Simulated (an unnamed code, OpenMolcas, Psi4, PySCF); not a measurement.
# What PBE and CCSD(T) cost for SnO

SnO (SMILES [O]=[Sn]) has 2 atoms, and is taken here as neutral and with spin multiplicity 1. A run at the CCSD(T)/def2-TZVPPD level (96 basis functions) finished in 12 s in the unnamed code, on 1 thread of an Arm Neoverse V1. Every run below took under five minutes.

Neighbour distances: Sn–O 1.82 Å. Single points, computed with the unnamed code.

| Method | Basis | Energy (hartree) | Correlation energy (hartree) | Wall time | Hardware | Notes |
| --- | --- | --- | --- | --- | --- | --- |
| BLYP | STO-3G (32 functions) | −6039.31902 | – | 1.2 s | 1 thread, Arm Neoverse V2 |  |
| PBE | STO-3G (32 functions) | −6038.79015 | – | 1.2 s | 1 thread, Arm Neoverse V2 |  |
| r²SCAN | STO-3G (32 functions) | −6039.62727 | – | 2.5 s | 1 thread, Arm Neoverse V2 |  |
| HF | STO-3G (32 functions) | −6037.04640 | – | 0.38 s | 1 thread, Arm Neoverse V2 |  |
| HSE06 | STO-3G (32 functions) | −6039.12664 | – | 1.4 s | 1 thread, Arm Neoverse V2 |  |
| PBE0 | STO-3G (32 functions) | −6039.10766 | – | 1.1 s | 1 thread, Arm Neoverse V2 |  |
| ωB97M-V | STO-3G (32 functions) | −6039.56726 | – | 11 s | 1 thread, Arm Neoverse V2 |  |
| B2PLYP | STO-3G (32 functions) | −6038.91791 | – | 1.5 s | 1 thread, Arm Neoverse V2 | 19 frozen orbitals |
| MP2 | STO-3G (32 functions) | −6037.22246 | −0.17606 | 0.62 s | 1 thread, Arm Neoverse V2 | 19 frozen orbitals |
| RPA@PBE | STO-3G (32 functions) | −6037.26474 | −0.23651 | 1.7 s | 1 thread, Arm Neoverse V2 | 19 frozen orbitals |
| CCSD(T) | STO-3G (32 functions) | −6037.21899 | −0.17259 | 0.48 s | 1 thread, Arm Neoverse V2 | 19 frozen orbitals |
| CCSD(T) | def2-TZVPPD (96 functions) | −288.79102 | −0.57081 | 12 s | 1 thread, Arm Neoverse V1 | 5 frozen orbitals; core potential |
| CCSDT | STO-3G (32 functions) | −6037.21835 | −0.17195 | 0.64 s | 1 thread, Arm Neoverse V2 | 19 frozen orbitals |
| CCSDT(Q) | STO-3G (32 functions) | −6037.21537 | −0.16897 | 0.88 s | 1 thread, Arm Neoverse V2 | 19 frozen orbitals |
| CCSDTQ | STO-3G (32 functions) | −6037.21702 | −0.17062 | 15 s | 1 thread, Arm Neoverse V2 | 19 frozen orbitals |
| full CI | STO-3G (32 functions) | −6037.21685 | – | 1.1 s | 1 thread, Arm Neoverse V2 | 19 frozen orbitals |

On like hardware and at like settings, B2PLYP/STO-3G took about 1.2 times as long as PBE/STO-3G, RPA@PBE/STO-3G about 1.4 times and full CI/STO-3G about 0.85 times. A ratio under one can come from fewer iterations or a quieter host. No ratio to PBE/STO-3G is drawn for some of the others, because of different hardware or settings or a very short run. CCSDTQ/STO-3G lies 1.97 millihartree above CCSD(T)/STO-3G.

The geometry is the same as above. Single points, computed with Psi4 1.11. Settings: def2-TZVPPD (96 functions); core potential.

| Method | Energy (hartree) | Correlation energy (hartree) | HOMO–LUMO gap (eV) | Dipole (D) | Hardware | Notes |
| --- | --- | --- | --- | --- | --- | --- |
| BLYP | −289.51684 | – | 3.42 | 4.01 | 1 thread, Intel Xeon at 2.5 GHz (Skylake/Cascade Lake) |  |
| r²SCAN | −289.59867 | – | 3.86 | 4.05 | 1 thread, Intel Xeon at 2.5 GHz (Skylake/Cascade Lake) | also forces |
| HF | −288.22020 | – | 10.59 | 5.30 | 1 thread, Intel Xeon Platinum 8223CL (Skylake/Cascade Lake) |  |
| ωB97M-V | −289.48592 | – | 9.32 | 4.56 | 1 thread, Intel Xeon at 2.5 GHz (Skylake/Cascade Lake) |  |
| B2PLYP | −289.31385 | – | – | – | 1 thread, Intel Xeon at 2.5 GHz (Skylake/Cascade Lake) | 5 frozen orbitals; density fitting for correlation |
| MP2 | −288.79134 | −0.57114 | – | – | 1 thread, Intel Xeon Platinum 8223CL (Skylake/Cascade Lake) | 5 frozen orbitals |
| MP3 | −288.74306 | −0.52286 | – | – | 1 thread, Intel Xeon Platinum 8223CL (Skylake/Cascade Lake) | 5 frozen orbitals |
| CCSD(T) | −288.79102 | −0.57081 | – | – | 1 thread, Intel Xeon at 2.5 GHz (Skylake/Cascade Lake) | 5 frozen orbitals |

MP2 gives 100 % of the correlation energy of CCSD(T).

The geometry is the same as above. Single points, run with PySCF 2.14.0. Settings: STO-6G (32 functions). Each one ran with 1 thread of an Arm Neoverse V1.

| Method | Energy (hartree) | Correlation energy (hartree) | HOMO–LUMO gap (eV) | Dipole (D) | Notes |
| --- | --- | --- | --- | --- | --- |
| PBE | −6070.69336 | – | 3.45 | 0.71 |  |
| r²SCAN | −6071.50742 | – | 3.80 | 0.89 |  |
| B3LYP | −6071.32650 | – | 5.14 | 0.96 |  |
| B2PLYP | −6070.74343 | – | – | – | 19 frozen orbitals |
| MP2 | −6068.95784 | −0.17529 | – | – | 19 frozen orbitals |
| CISD | −6068.92487 | −0.14233 | – | – | 19 frozen orbitals |
| CCSD(T) | −6068.95556 | −0.17301 | – | – | 19 frozen orbitals |
| CCSDT | −6068.95487 | −0.17232 | – | – | 19 frozen orbitals |

CCSDT lies 0.69 millihartree above CCSD(T).

The geometry is the same as above. Single points, run with OpenMolcas 26.06. Settings: core potential. Each one ran with 1 thread of an Arm Neoverse V2.

| Method | Basis | Energy (hartree) | Correlation energy (hartree) | HOMO–LUMO gap (eV) | Dipole (D) | Notes |
| --- | --- | --- | --- | --- | --- | --- |
| PBE | def2-TZVPPD (96 functions) | −289.48698 | – | 3.47 | 3.94 | also forces |
| r²SCAN | def2-TZVPPD (96 functions) | −289.59846 | – | 3.86 | 4.05 | also forces |
| HF | def2-TZVPPD (96 functions) | −288.22020 | – | 10.59 | 5.30 | also forces |
| PBE0 | def2-TZVPPD (96 functions) | −289.47505 | – | 5.38 | 4.36 | also forces |
| B2PLYP | def2-TZVPPD (96 functions) | −289.31384 | – | – | – | 5 frozen orbitals |
| MP2 | def2-TZVPPD (96 functions) | −288.79134 | −0.57114 | – | – | 5 frozen orbitals |
| CCSD(T) | def2-TZVP (81 functions) | −288.78569 | −0.56704 | – | – | 5 frozen orbitals |

The CCSD(T)/def2-TZVPPD (unnamed code) run was launched with `dft run job.yaml --threads 1 --pin off --max-ram 3480MiB --events-out events.jsonl --progress --plain --runs-dir runs`.

Times are wall-clock times, each measured once on a host shared with other jobs, which makes it rough. The times of the unnamed code are those of a development build of December 2026. Unless noted, its times include a search for a lower state from other starts. The results hold for the settings shown, and need not be converged.
